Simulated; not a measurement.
Timings for C2H8BBrSi: r²SCAN, CCSD(T) and more

C2H8BBrSi has 13 atoms, and is taken here as neutral and with spin multiplicity 1. A run at the CCSD(T)/def2-SVP level (132 basis functions) took 28 s, on 2 threads of an AMD EPYC 7R43 (Zen 3). Every run below took under a minute.

Neighbour distances include: C–Br 2.03 Å, B–Br 2.32 Å, Si–C 1.87 to 1.89 Å, B–C 1.57 Å. Single points, computed with an electronic-structure code. Hardware for each run: 2 threads of an AMD EPYC 7R43 (Zen 3).

Method   Basis                       Energy (hartree)  Correlation energy (hartree)  Wall time  Notes
MP2      def2-TZVPP (295 functions)  −2967.33055       −0.86261                      14 s       17 frozen orbitals
CCSD(T)  def2-SVP (132 functions)    −2966.72267       −0.78897                      28 s       17 frozen orbitals

No cost ratio is given, since the runs differ in settings.

Another geometry was used too. Neighbour distances include: C–Br 2.00 Å, B–Br 2.18 Å, Si–C 1.90 Å, B–C 1.56 Å. Single point, computed with an electronic-structure code. Settings: def2-SVP (132 functions); no search from other starts. r²SCAN-D4 took 2.7 s on 2 threads of an AMD EPYC 7R43 (Zen 3). Result: energy −2968.92617 hartree, HOMO–LUMO gap 5.64 eV.

The CCSD(T)/def2-SVP run was launched with:
    dft run input.yaml --threads 2 --pin off --max-ram 5220MiB --events-out events.jsonl --progress --plain --runs-dir runs

Times are wall-clock times, each measured once on a host shared with other jobs, which makes it rough. The program was a development build of December 2026, and later builds may differ in speed. Unless noted, its times include a search for a lower state from other starts. Results belong to these settings; their convergence is not shown here.
